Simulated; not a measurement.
# The cost of calculations on CH5BrGeO

CH5BrGeO (SMILES C[O][GeH2][Br]) has 9 atoms, and is taken here as neutral and with spin multiplicity 1. A run at the CCSD(T)/def2-TZVPP level (228 basis functions) finished in 2.8 min, on 4 threads of an AMD EPYC 7B13 (Zen 3). Every run below took under five minutes.

Neighbour distances include: Ge–Br 2.29 Å, Ge–O 1.77 Å, C–O 1.41 Å, Ge–H 1.54 Å. Single points, computed with an electronic-structure code. Each one ran with 4 threads of an AMD EPYC 7B13 (Zen 3).

| Method | Basis | Energy (hartree) | Correlation energy (hartree) | HOMO–LUMO gap (eV) | Dipole (D) | Wall time | Notes |
| --- | --- | --- | --- | --- | --- | --- | --- |
| LDA | def2-TZVPP (228 functions) | −4759.93919 | – | 5.06 | – | 1.3 s |  |
| BLYP-D4 | def2-TZVPP (228 functions) | −4767.64481 | – | 5.20 | – | 2.0 s |  |
| B97M-V | def2-TZVPP (228 functions) | −4766.72006 | – | 6.02 | – | 8.0 s |  |
| r²SCAN-D4 | def2-TZVPP (228 functions) | −4767.50681 | – | 5.89 | 2.57 | 4.3 s | also forces |
| HSE06-D4 | def2-TZVPP (228 functions) | −4766.90451 | – | 6.94 | – | 3.7 s |  |
| PBE0-D4 | def2-TZVPP (228 functions) | −4766.90580 | – | 7.72 | – | 3.3 s |  |
| ωB97X-V | def2-TZVPP (228 functions) | −4767.13008 | – | 12.24 | – | 7.0 s |  |
| PBE-QIDH | def2-TZVPP (228 functions) | −4766.25196 | – | – | – | 5.5 s | 20 frozen orbitals |
| MP2 | def2-QZVPP (442 functions) | −4765.17966 | −1.55481 | – | – | 22 s | 20 frozen orbitals |
| RPA@PBE | def2-TZVPP (228 functions) | −4764.93391 | −1.47547 | – | – | 4.2 s | 20 frozen orbitals |
| CCSD(T) | def2-TZVPP (228 functions) | −4764.52979 | −1.00223 | – | – | 2.8 min | 20 frozen orbitals |

With matching settings and hardware, PBE-QIDH/def2-TZVPP took about 4.2 times as long as LDA/def2-TZVPP, RPA@PBE/def2-TZVPP about 3.2 times and CCSD(T)/def2-TZVPP about 130 times. No ratio to LDA/def2-TZVPP is drawn for r²SCAN-D4/def2-TZVPP or MP2/def2-QZVPP, since the runs differ in settings.

The CCSD(T)/def2-TZVPP run was launched with `dft run in.yaml --threads 4 --pin off --events-out ev --progress --plain --max-ram 10444MiB`.

Times are wall-clock times, each measured once on a host shared with other jobs, which makes it rough. The program was a development build of December 2026, and later builds may differ in speed. Unless noted, its times include a search for a lower state from other starts. Results belong to these settings; their convergence is not shown here.
